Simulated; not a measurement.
NbAl11P12 at 2 levels of theory: results, times and hardware

The system is a supercell of composition NbAl11P12 with a charge of +2 per cell. A run at the HSE06 level (24 atoms, 1×1×1 shifted k mesh) took 7.7 s, on one NVIDIA H100 GPU and 4 threads of an AMD EPYC 7R13 (Zen 3). Every run below took under ten seconds.

Cell: 24 atoms, edges of 7.736, 7.736 and 11.604 Å, angles of 60°, 20.46 Å³ per atom. Single point with forces, populations and analysis of states, run with an electronic-structure code. Settings: plane waves to 420 eV with PAW; a 1×1×1 shifted k mesh; no spin polarisation; symmetry off. HSE06 took 7.7 s on one NVIDIA H100 GPU and 4 threads of an AMD EPYC 7R13 (Zen 3). Result: largest force 0.163 eV/Å.

At one k point in this cell, the results of HSE06 may be off.

Starting cell: 24 atoms, edges of 7.736, 7.736 and 11.604 Å, angles of 60°, 20.46 Å³ per atom. Its atoms' positions may differ from those above. Relaxation of the atoms, run with an electronic-structure code. Further output: populations. Settings: plane waves to 420 eV with PAW; a 1×1×1 shifted k mesh; no spin polarisation; symmetry off. PBEsol took 2.9 s on one NVIDIA H100 GPU and 4 threads of an AMD EPYC 7R13 (Zen 3). Result: gap 1.04 eV.

The HSE06 run was launched with:
    dft run in.yaml --threads 4 --pin off --max-ram 42750MiB --runs-dir r --events-out ev --progress --plain --backend cuda --devices 0, --max-vram 37GiB

Times are wall-clock times, each measured once on a host shared with other jobs, which makes it rough. Other jobs may have used the GPU too. The program was a development build of December 2026, and later builds may differ in speed. Gaps lie between the cell's highest filled and lowest empty level on the k mesh. The 1×1×1 mesh is coarse, and a denser one would cost more. Results belong to these settings; their convergence is not shown here.
